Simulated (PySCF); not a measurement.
Si2H3ClF: results and run times by method

Si2H3ClF (SMILES F[SiH][SiH2]Cl) has 7 atoms, and is taken here as neutral and with spin multiplicity 4, which need not be its ground state. A run at the MP2/pc-2 level (174 basis functions) took 67 s in PySCF, on 1 thread of an Intel Xeon Platinum 8488C (Sapphire Rapids).

Neighbour distances: Si–Cl 2.06 Å, Si–Si 2.34 Å, Si–F 1.61 Å, Si–H 1.48 to 1.49 Å. Single points, run with PySCF 2.14.0. Settings: unrestricted.

Method  Basis                         Energy (hartree)  Correlation energy (hartree)  Dipole (D)  Wall time  Hardware                                               Notes
BP86    ma-def2-TZVP (176 functions)  −1140.88718       –                             1.02        88 s       1 thread, Arm Neoverse V1
MP2     pc-2 (174 functions)          −1139.11318       −0.62820                      –           67 s       1 thread, Intel Xeon Platinum 8488C (Sapphire Rapids)  16 frozen orbitals

No ratio is drawn from the two times, since the runs differ in hardware and settings.

The MP2/pc-2 run was launched with:
    OMP_NUM_THREADS=1 python job.py

Times are wall-clock times, each measured once on a shared host, where other jobs can slow it. Results belong to these settings; their convergence is not shown here.
